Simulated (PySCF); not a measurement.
How long does PBE0 take for C2H4Al?

C2H4Al (SMILES [CH+]=[Al][CH3]) has 7 atoms, and is taken here with a charge of +1 and with spin multiplicity 1. A run at the PBE0-D3(BJ)/def2-TZVP level (123 basis functions) finished in 2.0 s in PySCF, on 1 thread of an Arm Neoverse V2. Every run below took under a minute.

Neighbour distances: Al–C 1.91 to 1.92 Å, C–H 1.10 to 1.11 Å. Single point, computed with PySCF 2.14.0 (with in-house routines). Settings: def2-TZVP (123 functions); density fitting. PBE0-D3(BJ) took 2.0 s on 1 thread of an Arm Neoverse V2. Result: energy −320.41925 hartree, HOMO–LUMO gap 2.33 eV.

Another geometry was used too. Neighbour distances: Al–C 1.90 to 1.96 Å, C–H 1.09 to 1.10 Å. Single point, computed with PySCF 2.14.0 (with in-house routines). Settings: def2-TZVP (123 functions); density fitting. M06-2X took 14 s on 1 thread of an Intel Xeon Platinum 8175M (Skylake). Result: energy −320.57171 hartree, HOMO–LUMO gap 4.42 eV.

Each time is the wall time of a single run on a shared host, where other jobs can slow it. The results hold for the settings shown, and need not be converged.
